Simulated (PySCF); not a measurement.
# C8H13O at 2 levels of theory: results, times and hardware

C8H13O (SMILES C=CC1([O-])CC1(C)CC) has 22 atoms, and is taken here with a charge of −1 and with spin multiplicity 1. A run at the B3LYP/def2-SVP level (191 basis functions) needed 18 s in PySCF, on 1 thread of an Intel Xeon at 2.8 GHz. Every run below took under a minute.

Neighbour distances: C–O 1.30 Å, C–C 1.33 to 1.58 Å, C–H 1.08 to 1.10 Å. NMR calculation, computed with PySCF 2.14.0 (with in-house routines). Settings: pcSseg-1 (218 functions); density fitting; continuum solvent, cyclohexane. ωB97X-D took 54 s on 1 thread of an Intel Xeon at 2.8 GHz. Result: mean C shielding 128.2 ppm, mean H shielding 29.98 ppm, HOMO–LUMO gap 8.22 eV.

The geometry is the same as above. Single point, run with PySCF 2.14.0 (with in-house routines). Settings: def2-SVP (191 functions); density fitting; continuum solvent, cyclohexane. B3LYP took 18 s on 1 thread of an Intel Xeon at 2.8 GHz. Result: energy −387.60043 hartree, HOMO–LUMO gap 4.15 eV.

Times are wall-clock times, each measured once on a shared host, where other jobs can slow it. The results hold for the settings shown, and need not be converged.
